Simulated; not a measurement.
# How long does r²SCAN take for HfBi?

The system is a crystal of composition HfBi. A run at the r²SCAN level (4 atoms, 10×10×6 k mesh) finished in 23 s, on 2 threads of an Arm Neoverse V2.

Cell: 4 atoms, space group P6_3/mmc, edges of 4.383, 4.383 and 6.547 Å, angles of 90°, 90° and 120°, 27.22 Å³ per atom. Single points with forces, stress and populations, computed with an electronic-structure code. Settings: a 10×10×6 k mesh; no spin polarisation. Each one ran with 2 threads of an Arm Neoverse V2.
- LDA (plane waves to 420 eV with PAW): 9.4 s; no gap, pressure −5.8 GPa
- PBEsol (plane waves to 420 eV with PAW): 9.4 s; no gap, pressure −3.5 GPa
- r²SCAN (plane waves to 500 eV with PAW; also fields on a grid): 23 s; no gap, pressure −1.6 GPa

No ratio to LDA is drawn for r²SCAN, since the runs differ in settings.

Starting cell: 4 atoms, space group P6_3/mmc, edges of 3.783, 3.783 and 6.528 Å, angles of 90°, 90° and 120°, 20.23 Å³ per atom. Relaxation of cell and atoms, run with an electronic-structure code. Settings: plane waves to 500 eV with PAW; a 6×6×4 k mesh; no spin polarisation. r²SCAN took 1.7 min on 1 thread of an Arm Neoverse V1. Result: relaxed volume 26.20 Å³/atom, no gap.

The r²SCAN (single point) run was launched with `dft run input.yaml --threads 2 --pin off --max-ram 2662MiB --backend cpu --events-out ev --progress --plain --runs-dir out`.

Times are wall-clock times, each measured once on a host shared with other jobs, which makes it rough. The program was a development build of December 2026, and later builds may differ in speed. Results belong to these settings; their convergence is not shown here.
